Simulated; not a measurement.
# Timings for CH7BGe: r²SCAN and B3LYP

CH7BGe (SMILES B[CH2][GeH3]) has 10 atoms, and is taken here as neutral and with spin multiplicity 3, which need not be its ground state. A run at the B3LYP/def2-SVP level (95 basis functions) took 13 s, on 2 threads of an Arm Neoverse V2. Every run below took under a minute.

Neighbour distances include: Ge–C 1.99 Å, B–C 1.53 Å, Ge–H 1.54 Å, C–H 1.09 Å. Single point with forces, computed with an electronic-structure code. Settings: def2-SVP (95 functions); unrestricted. B3LYP took 13 s on 2 threads of an Arm Neoverse V2. Result: energy −2143.68707 hartree, dipole 1.81 D.

Another geometry was used too. Neighbour distances include: Ge–C 1.99 Å, B–C 1.55 Å, Ge–H 1.50 Å, C–H 1.09 Å. Single point, run with an electronic-structure code. Settings: def2-SVP (95 functions); unrestricted; no search from other starts. r²SCAN-D4 took 4.8 s on 2 threads of an Arm Neoverse V1. Result: energy −2143.58673 hartree.

The B3LYP run was launched with `dft run in.yaml --threads 2 --pin off --events-out ev --progress --plain --max-ram 4352MiB`.

Each time is the wall time of a single run on a shared host, where other jobs can slow it. The program was a development build of December 2026, and later builds may differ in speed. Unless noted, its times include a search for a lower state from other starts. The results hold for the settings shown, and need not be converged.
